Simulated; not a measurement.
What PBE and CCSD(T) cost for BeN

BeN has 2 atoms, and is taken here with a charge of +1 and with spin multiplicity 1. A run at the CCSD(T)/def2-QZVPP level (93 basis functions) took 2.1 s, on 1 thread of an Arm Neoverse V2. Every run below took under a minute.

Neighbour distances: Be–N 1.61 Å. Single points, computed with an electronic-structure code. Each one ran with 1 thread of an Arm Neoverse V2.

Method          Basis                        Energy (hartree)  Correlation energy (hartree)  Wall time  Notes
PBE             cc-pVDZ (28 functions)       −68.88463         –                             1.8 s      unrestricted
r²SCAN          cc-pVDZ (28 functions)       −68.94843         –                             3.6 s      unrestricted
HF              cc-pVDZ (28 functions)       −68.64726         –                             0.24 s     unrestricted
B3LYP           cc-pVDZ (28 functions)       −68.98915         –                             1.3 s      unrestricted
PBE0            cc-pVDZ (28 functions)       −68.89212         –                             0.90 s     unrestricted
ωB97M-V         cc-pVDZ (28 functions)       −68.95950         –                             3.9 s      unrestricted
B2PLYP          cc-pVDZ (28 functions)       −68.91716         –                             1.3 s      2 frozen orbitals; unrestricted
MP2             x2c-TZVPPall (50 functions)  −68.83807         −0.14257                      0.84 s     2 frozen orbitals; unrestricted; density fitting; also forces
RPA@PBE         cc-pVDZ (28 functions)       −68.87066         −0.23809                      2.4 s      2 frozen orbitals; unrestricted
SC-NEVPT2(4,8)  6-31++G** (38 functions)     −68.74650         –                             3.2 s      frozen core; also forces
CCSD(T)         cc-pVDZ (28 functions)       −68.75160         −0.16866                      0.30 s     2 frozen orbitals
CCSD(T)         def2-QZVPP (93 functions)    −68.81613         −0.21368                      2.1 s      2 frozen orbitals
full CI         cc-pVDZ (28 functions)       −68.76076         –                             14 s       2 frozen orbitals

No ratio to PBE/cc-pVDZ is drawn for the higher levels, because of different settings or searches for a lower state. ⟨S²⟩ of the unrestricted determinant reaches 1.01, against 0.00 for a pure spin state.

The CCSD(T)/def2-QZVPP run was launched with:
    dft run in.yaml --threads 1 --pin off --events-out ev --progress --plain --max-ram 2393MiB

Times are wall-clock times, each measured once on a shared host, where other jobs can slow it. The program was a development build of December 2026, and later builds may differ in speed. Unless noted, its times include a search for a lower state from other starts. The results hold for the settings shown, and need not be converged.
